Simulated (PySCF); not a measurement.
How long does PBE0 take for C6H15BN2?

C6H15BN2 (SMILES [H]N=CC1CC[BH2-][N+]1(C)C) has 24 atoms, and is taken here as neutral and with spin multiplicity 1. An NMR calculation at the PBE0/pcSseg-1 level (228 basis functions) took 45 s in PySCF, on 1 thread of an Arm Neoverse V1. Every run below took under a minute.

Neighbour distances include: C–N 1.27 to 1.50 Å, B–N 1.66 Å, C–C 1.50 to 1.54 Å, B–C 1.63 Å. NMR calculations, computed with PySCF 2.14.0 (with in-house routines). Settings: pcSseg-1 (228 functions); density fitting. Hardware for each run: 1 thread of an Arm Neoverse V1.

Method  Mean C shielding (ppm)  Mean H shielding (ppm)  HOMO–LUMO gap (eV)  Wall time  Notes
PBE0    119.7                   28.16                   6.39                45 s       also field gradients
WP04    106.3                   28.62                   5.37                42 s

No ratio is drawn from the two times, since the runs differ in settings.

Each time is the wall time of a single run on a shared host, where other jobs can slow it. The results hold for the settings shown, and need not be converged.
